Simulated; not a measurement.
# How long does r²SCAN take for CaMgC2O6?

The system is a crystal of composition CaMgC2O6. A relaxation of cell and atoms at the r²SCAN level (10 atoms, 5×5×5 k mesh) needed 86 s, on 2 threads of an Arm Neoverse V2, building on an earlier run. Every run below took under five minutes.

Starting cell: 10 atoms, space group R-3, edges of 6.095 Å, angles of 47.1°, 11.12 Å³ per atom. Relaxation of cell and atoms, computed with an electronic-structure code. Further output: DOS, Bader charges, populations and fields on a grid. Settings: plane waves to 500 eV with PAW; a 5×5×5 k mesh; no spin polarisation; started from an earlier run. r²SCAN took 86 s on 2 threads of an Arm Neoverse V2. Result: relaxed volume 10.64 Å³/atom, gap 5.88 eV.

Starting cell: 10 atoms, space group R-3, edges of 6.019 Å, angles of 47.1°, 10.71 Å³ per atom. Relaxation of cell and atoms, run with an electronic-structure code. Settings: plane waves to 420 eV with PAW; a 6×6×6 k mesh; no spin polarisation. PBEsol took 41 s on 2 threads of an Arm Neoverse V2. Result: relaxed volume 10.62 Å³/atom, gap 5.08 eV.

The r²SCAN run was launched with `dft run input.yaml --threads 2 --pin off --max-ram 3584MiB --backend cpu --events-out ev --progress --plain --runs-dir out`.

Each time is the wall time of a single run on a shared host, where other jobs can slow it. The program was a development build of December 2026, and later builds may differ in speed. Gaps are read on the k mesh, which can miss the band edges. Results belong to these settings; their convergence is not shown here.
